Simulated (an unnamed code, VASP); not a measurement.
# How long does r²SCAN take for ScMn?

The system is a crystal of composition ScMn. A run at the r²SCAN level (2 atoms, 8×8×8 k mesh) took 90 s in VASP, with 1 MPI rank on an Intel Xeon Platinum 8375C (Ice Lake).

Cell: 2 atoms, space group Pm-3m, edges of 3.236 Å, angles of 90°, 16.94 Å³ per atom. Single points, computed with VASP 6.6.1. Settings: no spin polarisation.

| Method | Basis | k mesh | Gap (eV) | Pressure (GPa) | Wall time | Hardware |
| --- | --- | --- | --- | --- | --- | --- |
| PBE | PAW (Mn_pv, Sc_sv), 500 eV | 6×6×6 | none | −6.9 | 11 s | 1 MPI rank, AMD EPYC 7R13 (Zen 3) |
| r²SCAN | PAW (Mn_pv, Sc_sv), 550 eV | 8×8×8 | none | −8.8 | 90 s | 1 MPI rank, Intel Xeon Platinum 8375C (Ice Lake) |

No cost ratio is given, since the runs differ in hardware and settings. The time of r²SCAN includes a first step with PBE, which took 20 s. A busy host probably lengthened the run of PBE.

Starting cell: 2 atoms, space group Pm-3m, edges of 3.096 Å, angles of 90°, 14.83 Å³ per atom. Relaxation of cell and atoms, run with the unnamed code. Further output: populations. Settings: plane waves to 500 eV with PAW; a 6×6×6 k mesh; spin-polarised; r²SCAN. Result: relaxed volume 19.29 Å³/atom, no gap, net moment 2.89 μB.

Each step of the r²SCAN (VASP) run was launched with `mpirun -np 1 vasp_std > vasp.out`.

Each time is the wall time of a single run on a host shared with other jobs, which makes it rough. The unnamed code was a development build of December 2026. Some runs may not have reached the lowest state. Results belong to these settings; their convergence is not shown here.
